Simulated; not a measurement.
# How long does CCSD(T) take for KNa4?

KNa4 has 5 atoms, and is taken here with a charge of +1 and with spin multiplicity 1. A run at the CCSD(T)/def2-TZVPP level (161 basis functions) took 51 s, on 4 threads of an Arm Neoverse V2, building on an earlier run. Every run below took under a minute.

Neighbour distances: K–Na 4.12 to 4.13 Å, Na–Na 3.24 Å. Single points, computed with an electronic-structure code. Settings: no search from other starts; started from an earlier run. Each one ran with 4 threads of an Arm Neoverse V2.

| Method | Basis | Energy (hartree) | Correlation energy (hartree) | HOMO–LUMO gap (eV) | Wall time | Notes |
| --- | --- | --- | --- | --- | --- | --- |
| BLYP | def2-TZVP (161 functions) | −1248.96306 | – | 1.37 | 2.3 s |  |
| PBE | def2-TZVP (161 functions) | −1248.28369 | – | 1.43 | 1.9 s | also forces |
| r²SCAN | def2-TZVP (161 functions) | −1248.79012 | – | 1.61 | 3.7 s |  |
| BHLYP | def2-TZVP (161 functions) | −1248.93569 | – | 3.25 | 2.5 s |  |
| PBE0 | def2-TZVP (161 functions) | −1248.38726 | – | 2.39 | 2.5 s |  |
| B2PLYP | def2-TZVP (161 functions) | −1248.53394 | – | – | 3.7 s | 9 frozen orbitals |
| MP2 | def2-TZVP (161 functions) | −1247.31182 | −0.85344 | – | 1.5 s | 9 frozen orbitals |
| CCSD(T) | def2-TZVPP (161 functions) | −1247.36965 | −0.91127 | – | 51 s | 9 frozen orbitals |

No ratio to PBE/def2-TZVP is drawn for the higher levels, since the runs differ in settings.

The CCSD(T)/def2-TZVPP run was launched with `dft run in.yaml --threads 4 --pin off --events-out ev --progress --plain --max-ram 4787MiB`.

Each time is the wall time of a single run on a host shared with other jobs, which makes it rough. The times of the program are those of a development build of December 2026. The results hold for the settings shown, and need not be converged.
